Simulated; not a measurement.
# CH6AlFSi: results and run times by method

CH6AlFSi (SMILES [CH3][AlH][SiH2]F) has 10 atoms, and is taken here as neutral and with spin multiplicity 1. A run at the CCSD(T)/def2-TZVPP level (230 basis functions) needed 1.7 min, on 2 threads of an Arm Neoverse V2.

Neighbour distances include: Al–Si 2.47 Å, Si–F 1.62 Å, Al–C 1.95 Å, Si–H 1.49 Å. Single points, computed with an electronic-structure code. Each run used 2 threads of an Arm Neoverse V2.

| Method | Basis | Energy (hartree) | Correlation energy (hartree) | HOMO–LUMO gap (eV) | Dipole (D) | Wall time | Notes |
| --- | --- | --- | --- | --- | --- | --- | --- |
| LDA | def2-TZVPP (230 functions) | −670.33894 | – | 3.49 | – | 1.6 s |  |
| BLYP-D4 | def2-TZVPP (230 functions) | −673.58197 | – | 3.63 | – | 2.6 s |  |
| B97M-V | def2-TZVPP (230 functions) | −673.44049 | – | 3.98 | – | 11 s |  |
| r²SCAN-D4 | def2-TZVPP (230 functions) | −673.48355 | – | 4.13 | 1.49 | 6.5 s | also forces |
| CAM-B3LYP-D4 | def2-TZVPP (230 functions) | −673.57594 | – | 7.76 | – | 4.2 s |  |
| HSE06-D4 | def2-TZVPP (230 functions) | −673.20413 | – | 4.75 | – | 4.1 s |  |
| PBE0-D4 | def2-TZVPP (230 functions) | −673.22419 | – | 5.51 | – | 3.9 s |  |
| B2PLYP | def2-TZVPP (230 functions) | −673.27351 | – | – | – | 6.5 s | 12 frozen orbitals |
| MP2 | def2-QZVPP (434 functions) | −672.48761 | −0.68111 | – | – | 23 s | 12 frozen orbitals |
| RPA@PBE | def2-TZVPP (230 functions) | −672.81794 | −1.08819 | – | – | 6.5 s | 12 frozen orbitals |
| CCSD(T) | def2-TZVPP (230 functions) | −672.48094 | −0.69767 | – | – | 1.7 min | 12 frozen orbitals |

With matching settings and hardware, B2PLYP/def2-TZVPP took about 4.2 times as long as LDA/def2-TZVPP, RPA@PBE/def2-TZVPP about 4.2 times and CCSD(T)/def2-TZVPP about 67 times. No ratio to LDA/def2-TZVPP is drawn for r²SCAN-D4/def2-TZVPP or MP2/def2-QZVPP, since the runs differ in settings.

The CCSD(T)/def2-TZVPP run was launched with `dft run in.yaml --threads 2 --pin off --events-out ev --progress --plain --max-ram 4352MiB`.

Times are wall-clock times, each measured once on a host shared with other jobs, which makes it rough. The times of the program are those of a development build of December 2026. Unless noted, its times include a search for a lower state from other starts. The results hold for the settings shown, and need not be converged.
